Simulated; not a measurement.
# CH5BN: results and run times by method

CH5BN has 8 atoms, and is taken here with a charge of −1 and with spin multiplicity 1. A run at the CCSD(T)/def2-TZVPPD level (196 basis functions) finished in 33 s, on 2 threads of an Arm Neoverse V2.

Neighbour distances include: C–N 1.29 Å, B–C 1.59 Å, N–H 1.02 Å, C–H 1.12 Å. Single points, run with an electronic-structure code. Settings: def2-TZVPPD (196 functions). Each run used 2 threads of an Arm Neoverse V2.
- PBE-D4: 1.4 s; energy −120.60023 hartree
- r²SCAN-D4: 2.7 s; energy −120.68594 hartree
- B3LYP-D4: 2.1 s; energy −120.78502 hartree
- PBE0-D4: 1.9 s; energy −120.61077 hartree, HOMO–LUMO gap 5.63 eV
- ωB97M-V: 6.0 s; energy −120.69767 hartree
- CCSD(T) (3 frozen orbitals): 33 s; energy −120.49606 hartree, correlation energy −0.57055 hartree

On like hardware and at like settings, r²SCAN-D4 took about 1.8 times as long as PBE-D4, ωB97M-V about 4.1 times and CCSD(T) about 22 times.

The CCSD(T) run was launched with `dft run in.yaml --threads 2 --pin off --events-out ev --progress --plain --max-ram 4352MiB`.

Each time is the wall time of a single run on a shared host, where other jobs can slow it. The times of the program are those of a development build of December 2026. Unless noted, its times include a search for a lower state from other starts. The results hold for the settings shown, and need not be converged.
